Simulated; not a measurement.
# The cost of calculations on CH2BCl

CH2BCl has 5 atoms, and is taken here as neutral and with spin multiplicity 1. A run at the CCSD(T)/def2-TZVPP level (132 basis functions) took 7.5 s, on 2 threads of an Arm Neoverse V2. Every run below took under ten seconds.

Neighbour distances: C–Cl 1.80 Å, B–C 1.56 Å, C–H 1.09 Å. Single points, computed with an electronic-structure code. Settings: def2-TZVPP (132 functions). Hardware for each run: 2 threads of an Arm Neoverse V2.

| Method | Energy (hartree) | Correlation energy (hartree) | HOMO–LUMO gap (eV) | Wall time | Notes |
| --- | --- | --- | --- | --- | --- |
| PBE-D4 | −523.97968 | – | – | 1.0 s |  |
| r²SCAN-D4 | −524.18495 | – | – | 2.2 s |  |
| B3LYP-D4 | −524.28823 | – | – | 1.2 s |  |
| PBE0-D4 | −524.02590 | – | 4.66 | 1.2 s |  |
| ωB97M-V | −524.21145 | – | – | 4.0 s |  |
| CCSD(T) | −523.62142 | −0.49320 | – | 7.5 s | 7 frozen orbitals |

With matching settings and hardware, r²SCAN-D4 took about 2.2 times as long as PBE-D4, ωB97M-V about 4.0 times and CCSD(T) about 7.5 times.

The CCSD(T) run was launched with `dft run in.yaml --threads 2 --pin off --events-out ev --progress --plain --max-ram 4352MiB`.

Times are wall-clock times, each measured once on a host shared with other jobs, which makes it rough. The times of the program are those of a development build of December 2026. Unless noted, its times include a search for a lower state from other starts. The results hold for the settings shown, and need not be converged.
